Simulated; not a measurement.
# How long does r²SCAN take for Cd3S5?

The system is a crystal of composition Cd3S5. A run at the r²SCAN level (8 atoms, 12×12×12 k mesh) finished in 60 s, on 1 thread of an AMD EPYC 9R45 (Zen 5).

Starting cell: 8 atoms, space group I4/mmm, edges of 12.645 Å, angles of 163.4°, 163.4° and 23.6°, 20.75 Å³ per atom. Relaxation of cell and atoms, computed with an electronic-structure code. Settings: plane waves to 420 eV with PAW; a 12×12×12 k mesh; no spin polarisation. PBE took 4.5 min on 1 thread of an AMD EPYC 9R45 (Zen 5). Result: relaxed volume 20.60 Å³/atom, no gap.

Another cell: 8 atoms, space group I4/mmm, edges of 12.209 Å, angles of 162.5°, 162.5° and 24.9°, 20.60 Å³ per atom. Single point with forces and stress, computed with an electronic-structure code. Settings: plane waves to 500 eV with PAW; a 12×12×12 k mesh; no spin polarisation. r²SCAN took 60 s on 1 thread of an AMD EPYC 9R45 (Zen 5). Result: no gap, pressure −1.5 GPa, largest force 0.068 eV/Å.

The r²SCAN run was launched with `dft run input.yaml --threads 1 --pin off --max-ram 2560MiB --backend cpu --events-out ev --progress --plain --runs-dir out`.

Times are wall-clock times, each measured once on a host shared with other jobs, which makes it rough. The times of the program are those of a development build of December 2026. Results belong to these settings; their convergence is not shown here.
